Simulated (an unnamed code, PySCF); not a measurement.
# How long does PBE0 take for C3H5F3O2Si?

C3H5F3O2Si (SMILES O=C(C[SiH2]O)C(F)(F)F) has 14 atoms, and is taken here as neutral and with spin multiplicity 1. An NMR calculation at the PBE0/pcSseg-1 level (185 basis functions) took 32 s in PySCF, on 1 thread of an Arm Neoverse V1.

Neighbour distances include: Si–O 1.61 Å, Si–C 1.95 Å, C–F 1.33 to 1.36 Å, C–O 1.20 Å. Single points, computed with the unnamed code. Each run used 4 threads of an Arm Neoverse V1.
- r²SCAN-D4 (def2-SVP, 155 functions; no search from other starts): energy −856.02814 hartree
- HF (STO-3G, 54 functions): energy −842.53005 hartree

Neighbour distances include: Si–O 1.61 Å, Si–C 1.95 Å, C–F 1.33 to 1.36 Å, C–O 1.20 Å. NMR calculation with field gradients, computed with PySCF 2.14.0 (with in-house routines). Settings: pcSseg-1 (185 functions); density fitting. PBE0 took 32 s on 1 thread of an Arm Neoverse V1. Result: mean C shielding 67.4 ppm, mean H shielding 28.15 ppm, HOMO–LUMO gap 6.60 eV.

The r²SCAN-D4/def2-SVP run was launched with `dft run input.yaml --threads 4 --pin off --max-ram 7830MiB --events-out events.jsonl --progress --plain --runs-dir runs`.

Times are wall-clock times, each measured once on a shared host, where other jobs can slow it. The unnamed code was a development build of December 2026. Results belong to these settings; their convergence is not shown here.
